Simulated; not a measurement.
# How long does B2PLYP take for InGaP2?

InGaP2 has 4 atoms, and is taken here as neutral and with spin multiplicity 3, which need not be its ground state. A run at the B2PLYP/def2-TZVP level (172 basis functions) needed 12 s, on 4 threads of an Arm Neoverse V1, building on an earlier run. Every run below took under a minute.

Neighbour distances: In–P 2.87 Å, Ga–P 2.64 to 2.65 Å, P–P 2.11 Å. Single points, computed with an electronic-structure code. Settings: unrestricted; no search from other starts. Each one ran with 4 threads of an Arm Neoverse V1.
- PBE-D4 (def2-TZVP, 172 functions; core potential; started from an earlier run): 3.0 s; energy −2797.16778 hartree
- r²SCAN-D4 (def2-TZVP, 172 functions; core potential; started from an earlier run): 9.0 s; energy −2797.75695 hartree
- HF (STO-3G, 63 functions): 4.2 s; energy −8257.64176 hartree
- LC-ωPBE (def2-TZVP, 172 functions; core potential; started from an earlier run): 7.5 s; energy −2797.26268 hartree
- PBE0-D4 (def2-TZVP, 172 functions; core potential; started from an earlier run): 6.0 s; energy −2797.24524 hartree
- B2PLYP (def2-TZVP, 172 functions; 23 frozen orbitals; core potential; started from an earlier run): 12 s; energy −2796.92279 hartree

No ratio to PBE-D4/def2-TZVP is drawn for the higher levels, because of a start from an earlier run. ⟨S²⟩ of the unrestricted determinant reaches 3.17, against 2.00 for a pure spin state.

The B2PLYP/def2-TZVP run was launched with `dft run in.yaml --threads 4 --pin off --events-out ev --progress --plain --max-ram 4787MiB`.

Each time is the wall time of a single run on a shared host, where other jobs can slow it. The program was a development build of December 2026, and later builds may differ in speed. The results hold for the settings shown, and need not be converged.
